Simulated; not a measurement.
Sr2Ca3PbGe2: results and run times by method

The system is a crystal of composition Sr2Ca3PbGe2. A run at the r²SCAN level (8 atoms, 6×6×6 k mesh) needed 77 s, on 1 thread of an Intel Xeon 6975P-C (Granite Rapids).

Starting cell: 8 atoms, space group Cmm2, edges of 6.101, 6.101 and 6.096 Å, angles of 90°, 90° and 91.5°, 28.35 Å³ per atom. Relaxation of cell and atoms, run with an electronic-structure code. Settings: plane waves to 420 eV with PAW; a 3×3×3 k mesh; no spin polarisation. PBE took 82 s on 1 thread of an Intel Xeon 6975P-C (Granite Rapids). Result: relaxed volume 35.85 Å³/atom, no gap.

Another cell: 8 atoms, space group Cmm2, edges of 6.394, 6.394 and 7.242 Å, angles of 90°, 90° and 101.9°, 36.21 Å³ per atom. Single point with forces and stress, run with an electronic-structure code. Settings: plane waves to 500 eV with PAW; a 6×6×6 k mesh; no spin polarisation. r²SCAN took 77 s on 1 thread of an Intel Xeon 6975P-C (Granite Rapids). Result: no gap, pressure −0.6 GPa, largest force 0.112 eV/Å.

The r²SCAN run was launched with:
    dft run input.yaml --threads 1 --pin off --max-ram 2560MiB --backend cpu --events-out ev --progress --plain --runs-dir out

Each time is the wall time of a single run on a host shared with other jobs, which makes it rough. The times of the program are those of a development build of December 2026. Results belong to these settings; their convergence is not shown here.
